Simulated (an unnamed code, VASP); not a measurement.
# The cost of calculations on LiVIr2

The system is a crystal of composition LiVIr2. A relaxation of cell and atoms at the r²SCAN level (4 atoms, 14×14×14 k mesh) needed 78 s in the unnamed code, on 1 thread of an Arm Neoverse V2.

Starting cell: 4 atoms, space group Fm-3m, edges of 4.187 Å, angles of 60°, 12.98 Å³ per atom. Relaxation of cell and atoms, computed with the unnamed code. Settings: plane waves to 500 eV with PAW; a 14×14×14 k mesh; no spin polarisation. r²SCAN took 78 s on 1 thread of an Arm Neoverse V2. Result: relaxed volume 12.72 Å³/atom, no gap.

The cell is the same as at the start above. Single point, run with VASP 6.6.1. Settings: plane waves to 750 eV with PAW (Ir, Li_sv, V_sv); a 6×6×6 k mesh; no spin polarisation; PBE. Result: no gap, pressure 0.0 GPa.

The r²SCAN run was launched with `dft run input.yaml --threads 1 --pin off --max-ram 2560MiB --backend cpu --events-out ev --progress --plain --runs-dir out`.

Each time is the wall time of a single run on a host shared with other jobs, which makes it rough. The unnamed code was a development build of December 2026, and later builds may differ in speed. Results belong to these settings; their convergence is not shown here.
